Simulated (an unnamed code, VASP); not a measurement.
C4: results and run times by method

The system is a slab of composition C4. A run at the HSE06 level (4 atoms, 9×9×1 k mesh) took 45 min in VASP, with 1 MPI rank on an Intel Xeon Platinum 8259CL (Cascade Lake).

Cell: 4 atoms, edges of 2.465, 2.465 and 32.744 Å, angles of 90°, 90° and 120°. Single points with forces and stress, computed with VASP 6.6.1. Settings: no spin polarisation.

Method      Basis            k mesh   Gap (eV)  Largest force (eV/Å)  Wall time  Hardware                                               Notes
PBE-D3(BJ)  PAW (C), 520 eV  9×9×1    none      0.018                 36 s       1 MPI rank, Intel Xeon 6975P-C (Granite Rapids)        also fields on a grid
r²SCAN      PAW (C), 580 eV  21×21×1  none      0.019                 7.9 min    1 MPI rank, Intel Xeon 6975P-C (Granite Rapids)
HSE06       PAW (C), 520 eV  9×9×1    none      0.044                 45 min     1 MPI rank, Intel Xeon Platinum 8259CL (Cascade Lake)
HSE06       PAW (C), 520 eV  9×9×1    none      0.044                 22 min     1 × NVIDIA H100 + 1 MPI rank, AMD EPYC 7R13 (Zen 3)
PBE0        PAW (C), 520 eV  9×9×1    –         0.041                 56 min     1 MPI rank, AMD EPYC (Zen 5)

No ratio to PBE-D3(BJ) is drawn for the higher levels, since the runs differ in hardware or settings. The times of r²SCAN, HSE06 (CPU), HSE06 (GPU) and PBE0 include a first step with PBE, which took 2.1 min, 49 s, 29 s and 35 s.

The starting cell is the same as above. Relaxations of the atoms and part of the cell, computed with the unnamed code. Further output: fields on a grid. Settings: a 21×21×1 k mesh; no spin polarisation. Each one ran with 1 thread of an Arm Neoverse V2.

Method  Basis        Gap (eV)
PBE     PAW, 420 eV  none
r²SCAN  PAW, 500 eV  none

Each step of the HSE06 (CPU) run was launched with:
    mpirun -np 1 vasp_std > vasp.out

Each time is the wall time of a single run on a host shared with other jobs, which makes it rough. Other jobs may have used the GPU too. The unnamed code was a development build of December 2026. The results hold for the settings shown, and need not be converged.
